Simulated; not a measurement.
# The cost of calculations on C2H5BrZn

C2H5BrZn (SMILES C[CH2][Zn][Br]) has 9 atoms, and is taken here as neutral and with spin multiplicity 3, which need not be its ground state. A run at the PBE0/def2-TZVPD level (227 basis functions) needed 45 s, on 2 threads of an Intel Xeon at 2.7 GHz.

Neighbour distances: Zn–Br 2.25 Å, Zn–C 1.95 Å, C–C 1.53 Å, C–H 1.10 Å. Single point, run with an electronic-structure code. Settings: def2-TZVPD (227 functions); unrestricted. PBE0 took 45 s on 2 threads of an Intel Xeon at 2.7 GHz. Result: energy −4432.02041 hartree.

Another geometry was used too. Neighbour distances: Zn–Br 2.33 Å, Zn–C 2.04 Å, C–C 1.53 Å, C–H 1.09 Å. Single point, computed with an electronic-structure code. Settings: def2-SVP (116 functions); unrestricted; no search from other starts. r²SCAN-D4 took 5.1 s on 2 threads of an Intel Xeon at 2.7 GHz. Result: energy −4431.95670 hartree.

The PBE0/def2-TZVPD run was launched with `dft run input.yaml --threads 2 --pin off --max-ram 4350MiB --events-out events.jsonl --progress --plain --runs-dir runs`.

Each time is the wall time of a single run on a host shared with other jobs, which makes it rough. The times of the program are those of a development build of December 2026. Unless noted, its times include a search for a lower state from other starts. The results hold for the settings shown, and need not be converged.
